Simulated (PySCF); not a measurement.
# C6H9F: results and run times by method

C6H9F (SMILES C=C1C(C)C1CF) has 16 atoms, and is taken here as neutral and with spin multiplicity 1. A TDDFT calculation at the PBE0/def2-SVPD level (215 basis functions) took 32 s in PySCF, on 1 thread of an Arm Neoverse V1. Every run below took under a minute.

Neighbour distances: C–F 1.38 Å, C–C 1.31 to 1.52 Å, C–H 1.08 to 1.10 Å. TDDFT calculations with polarisability, run with PySCF 2.14.0 (with in-house routines). Settings: density fitting. Each one ran with 1 thread of an Arm Neoverse V1.
- BLYP (def2-SVP, 143 functions; 1 singlet and 5 triplets; Tamm–Dancoff): 20 s; lowest singlet excitation 6.05 eV, HOMO–LUMO gap 5.57 eV
- PBE0 (def2-SVPD, 215 functions; 6 singlets and 2 triplets): 32 s; lowest singlet excitation 6.42 eV, HOMO–LUMO gap 7.66 eV

No ratio is drawn from the two times, since the runs differ in settings.

Each time is the wall time of a single run on a shared host, where other jobs can slow it. The results hold for the settings shown, and need not be converged.
